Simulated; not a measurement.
Cu3In at 2 levels of theory: results, times and hardware

The system is a crystal of composition Cu3In. A relaxation of cell and atoms at the r²SCAN level (8 atoms, 12×12×10 k mesh) finished in 12 min, on 1 thread of an Intel Xeon Platinum 8259CL (Cascade Lake).

Starting cell: 8 atoms, space group P6_3/mmc, edges of 5.441, 5.441 and 4.321 Å, angles of 90°, 90° and 120°, 13.85 Å³ per atom. Relaxations of cell and atoms, run with an electronic-structure code. Settings: no spin polarisation.

Method  Basis        k mesh    Relaxed volume (Å³/atom)  Gap (eV)  Wall time  Hardware                                             Notes
PBE     PAW, 420 eV  6×6×4     14.50                     none      80 s       1 thread, Arm Neoverse V1
r²SCAN  PAW, 500 eV  12×12×10  13.82                     none      12 min     1 thread, Intel Xeon Platinum 8259CL (Cascade Lake)  also fields on a grid

No ratio is drawn from the two times, since the runs differ in hardware and settings.

The r²SCAN run was launched with:
    dft run input.yaml --threads 1 --pin off --max-ram 2560MiB --backend cpu --events-out ev --progress --plain --runs-dir out

Times are wall-clock times, each measured once on a host shared with other jobs, which makes it rough. The times of the program are those of a development build of December 2026. Results belong to these settings; their convergence is not shown here.
